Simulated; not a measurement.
# The cost of calculations on ZrHOCl2F

ZrHOCl2F (SMILES [OH][Zr]([F])([Cl])[Cl]) has 6 atoms, and is taken here as neutral and with spin multiplicity 1. A run at the CCSD(T)/def2-TZVPP level (216 basis functions) finished in 38 s, on 4 threads of an AMD EPYC 9R45 (Zen 5). Every run below took under a minute.

Neighbour distances: Zr–Cl 2.34 Å, Zr–F 1.89 Å, Zr–O 1.88 Å, O–H 0.95 Å. Single points, run with an electronic-structure code. Settings: core potential. Each one ran with 4 threads of an AMD EPYC 9R45 (Zen 5).

| Method | Basis | Energy (hartree) | Correlation energy (hartree) | HOMO–LUMO gap (eV) | Dipole (D) | Wall time | Notes |
| --- | --- | --- | --- | --- | --- | --- | --- |
| BLYP-D4 | def2-TZVPP (216 functions) | −1143.52735 | – | 5.40 | – | 0.75 s |  |
| revPBE-D4 | def2-TZVPP (216 functions) | −1143.38341 | – | 5.47 | – | 0.70 s |  |
| B97M-V | def2-TZVPP (216 functions) | −1143.27750 | – | 6.10 | – | 2.4 s |  |
| r²SCAN-D4 | def2-TZVPP (216 functions) | −1143.45492 | – | 5.97 | 2.89 | 1.5 s | also forces |
| HSE06-D4 | def2-TZVPP (216 functions) | −1143.05005 | – | 6.88 | – | 1.1 s |  |
| LC-ωPBE | def2-TZVPP (216 functions) | −1143.22416 | – | 12.71 | – | 0.85 s |  |
| PBE0-D4 | def2-TZVPP (216 functions) | −1143.07397 | – | 7.66 | – | 0.95 s |  |
| B2PLYP | def2-TZVPP (216 functions) | −1143.12186 | – | – | – | 1.8 s | 12 frozen orbitals |
| MP2 | def2-QZVPP (365 functions) | −1142.24245 | −1.34731 | – | – | 3.4 s | 12 frozen orbitals |
| RPA@PBE | def2-TZVPP (216 functions) | −1142.62768 | −1.85497 | – | – | 1.6 s | 12 frozen orbitals |
| CCSD(T) | def2-TZVPP (216 functions) | −1142.14303 | −1.28614 | – | – | 38 s | 12 frozen orbitals |

On like hardware and at like settings, B2PLYP/def2-TZVPP took about 0.73 times as long as B97M-V/def2-TZVPP, RPA@PBE/def2-TZVPP about 0.67 times and CCSD(T)/def2-TZVPP about 16 times. A ratio under one can come from fewer iterations or a quieter host. No ratio to B97M-V/def2-TZVPP is drawn for LC-ωPBE/def2-TZVPP, PBE0-D4/def2-TZVPP or MP2/def2-QZVPP, because of different settings or a very short run.

The CCSD(T)/def2-TZVPP run was launched with `dft run in.yaml --threads 4 --pin off --events-out ev --progress --plain --max-ram 10444MiB`.

Times are wall-clock times, each measured once on a shared host, where other jobs can slow it. The times of the program are those of a development build of December 2026. Unless noted, its times include a search for a lower state from other starts. The results hold for the settings shown, and need not be converged.
